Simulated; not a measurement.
# Timings for C4H6F2O: LDA, CCSD(T) and more

C4H6F2O (SMILES FC1COC(F)C1) has 13 atoms, and is taken here as neutral and with spin multiplicity 1. A run at the CCSD(T)/def2-TZVPP level (301 basis functions) took 12 min, on 4 threads of an Intel Xeon Platinum 8259CL (Cascade Lake).

Neighbour distances: C–F 1.39 Å, C–O 1.37 to 1.42 Å, C–C 1.51 to 1.53 Å, C–H 1.09 to 1.10 Å. Single points, run with an electronic-structure code. Each one ran with 4 threads of an Intel Xeon Platinum 8259CL (Cascade Lake).

| Method | Basis | Energy (hartree) | Correlation energy (hartree) | HOMO–LUMO gap (eV) | Dipole (D) | Wall time | Notes |
| --- | --- | --- | --- | --- | --- | --- | --- |
| LDA | def2-TZVPP (301 functions) | −427.88447 | – | 7.39 | – | 2.2 s |  |
| BLYP-D4 | def2-TZVPP (301 functions) | −431.03483 | – | 7.26 | – | 3.3 s |  |
| B97M-V | def2-TZVPP (301 functions) | −431.03034 | – | 8.06 | – | 11 s |  |
| r²SCAN-D4 | def2-TZVPP (301 functions) | −430.91298 | – | 8.36 | 1.51 | 7.0 s | also forces |
| HSE06-D4 | def2-TZVPP (301 functions) | −430.65446 | – | 9.08 | – | 4.7 s |  |
| PBE0-D4 | def2-TZVPP (301 functions) | −430.67540 | – | 9.86 | – | 4.6 s |  |
| ωB97X-V | def2-TZVPP (301 functions) | −430.99267 | – | 14.23 | – | 11 s |  |
| PBE-QIDH | def2-TZVPP (301 functions) | −430.61032 | – | – | – | 10 s | 7 frozen orbitals |
| MP2 | def2-QZVPP (579 functions) | −430.39834 | −1.50073 | – | – | 42 s | 7 frozen orbitals |
| RPA@PBE | def2-TZVPP (301 functions) | −430.96811 | −2.16962 | – | – | 9.5 s | 7 frozen orbitals |
| CCSD(T) | def2-TZVPP (301 functions) | −430.35474 | −1.47588 | – | – | 12 min | 7 frozen orbitals |

On like hardware and at like settings, PBE-QIDH/def2-TZVPP took about 4.6 times as long as LDA/def2-TZVPP, RPA@PBE/def2-TZVPP about 4.4 times and CCSD(T)/def2-TZVPP about 340 times. No ratio to LDA/def2-TZVPP is drawn for r²SCAN-D4/def2-TZVPP or MP2/def2-QZVPP, since the runs differ in settings.

The CCSD(T)/def2-TZVPP run was launched with `dft run in.yaml --threads 4 --pin off --events-out ev --progress --plain --max-ram 11315MiB`.

Times are wall-clock times, each measured once on a shared host, where other jobs can slow it. The times of the program are those of a development build of December 2026. Unless noted, its times include a search for a lower state from other starts. The results hold for the settings shown, and need not be converged.
